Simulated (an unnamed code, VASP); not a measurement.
The cost of calculations on Sr2HfTiO6

The system is a crystal of composition Sr2HfTiO6. A run at the HSE06 level (10 atoms, 4×4×2 k mesh) took 33 s in the unnamed code, on one NVIDIA H100 GPU and 2 threads of an AMD EPYC 7R13 (Zen 3).

Cell: 10 atoms, space group P4/mmm, edges of 4.032, 4.032 and 7.994 Å, angles of 90°, 12.99 Å³ per atom. Single points with forces, stress and bands on a path, run with the unnamed code. Settings: no spin polarisation.

Method  Basis        k mesh  Gap (eV)  Pressure (GPa)  Largest force (eV/Å)  Wall time  Hardware
PBE     PAW, 420 eV  6×6×4   1.91      4.0             0.011                 11 s       2 threads, AMD EPYC 7R13 (Zen 3)
r²SCAN  PAW, 500 eV  6×6×4   2.27      0.0             0.003                 13 s       2 threads, AMD EPYC 7R13 (Zen 3)
HSE06   PAW, 420 eV  4×4×2   3.36      −0.7            0.249                 33 s       1 × NVIDIA H100 + 2 threads, AMD EPYC 7R13 (Zen 3)
PBE0    PAW, 420 eV  4×4×2   4.11      −0.8            0.262                 27 s       1 × NVIDIA H100 + 2 threads, AMD EPYC 7R13 (Zen 3)

No ratio to PBE is drawn for r²SCAN, HSE06 or PBE0, since the runs differ in hardware or settings.

The cell is the same as above. Single points with forces and stress, run with VASP 6.6.1. Settings: no spin polarisation.

Method  Basis                                 k mesh  Gap (eV)  Pressure (GPa)  Largest force (eV/Å)  Hardware                                           Notes
PBE     PAW (Hf_pv, O, Sr_sv, Ti_sv), 600 eV  6×6×4   1.86      3.4             0.198                 1 MPI rank, AMD EPYC (Zen 5)
r²SCAN  PAW (Hf_pv, O, Sr_sv, Ti_sv), 660 eV  6×6×4   2.26      −0.7            0.228                 1 MPI rank, AMD EPYC (Zen 5)
PBE0    PAW (Hf_pv, O, Sr_sv, Ti_sv), 520 eV  4×4×2   4.07      −1.7            0.010                 4 MPI ranks, Intel Xeon Platinum 8375C (Ice Lake)  PRECFOCK = Fast

Starting cell: 10 atoms, space group P4/mmm, edges of 4.064, 4.064 and 8.054 Å, angles of 90°, 13.30 Å³ per atom. Relaxations of cell and atoms, run with the unnamed code. Settings: a 6×6×4 k mesh; no spin polarisation. Hardware for each run: 2 threads of an AMD EPYC 7R13 (Zen 3).

Method  Basis        Relaxed volume (Å³/atom)  Gap (eV)  Wall time
PBEsol  PAW, 420 eV  12.86                     1.86      38 s
r²SCAN  PAW, 500 eV  12.99                     2.27      61 s

No cost ratio is given, since the runs differ in settings.

The r²SCAN (unnamed code, relaxation) run was launched with:
    dft run input.yaml --threads 2 --pin off --max-ram 18432MiB --backend cpu --events-out ev --progress --plain --runs-dir out

Each time is the wall time of a single run on a shared host, where other jobs can slow it. Other jobs may have used the GPU too. The unnamed code was a development build of December 2026, and later builds may differ in speed. Gaps are read on the k mesh, which can miss the band edges. Results belong to these settings; their convergence is not shown here.
